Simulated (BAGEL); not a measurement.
The cost of calculations on C2H2NO2

C2H2NO2 has 7 atoms, and is taken here with a charge of +1 and with spin multiplicity 1. A run at the B3LYP/def2-SVP level (80 basis functions) took 6.0 s in BAGEL, on 1 thread of an Arm Neoverse V2.

Neighbour distances: C–O 1.19 to 1.39 Å, C–N 1.22 Å, C–H 1.10 Å. Single points, run with BAGEL 1.2.2. Settings: def2-SVP (80 functions); density fitting with qzvpp-jkfit. Each one ran with 1 thread of an Arm Neoverse V2.

Method  Energy (hartree)  HOMO–LUMO gap (eV)  Wall time
HF      −280.41031        11.64               1.1 s
B3LYP   −281.94835        3.83                6.0 s
PBE0    −281.63411        4.24                5.7 s

No ratio to HF is drawn for B3LYP or PBE0, because of a very short run.

The B3LYP run was launched with:
    BAGEL_NUM_THREADS=1 BAGEL input.json > input.out

Each time is the wall time of a single run on a shared host, where other jobs can slow it. The results hold for the settings shown, and need not be converged.
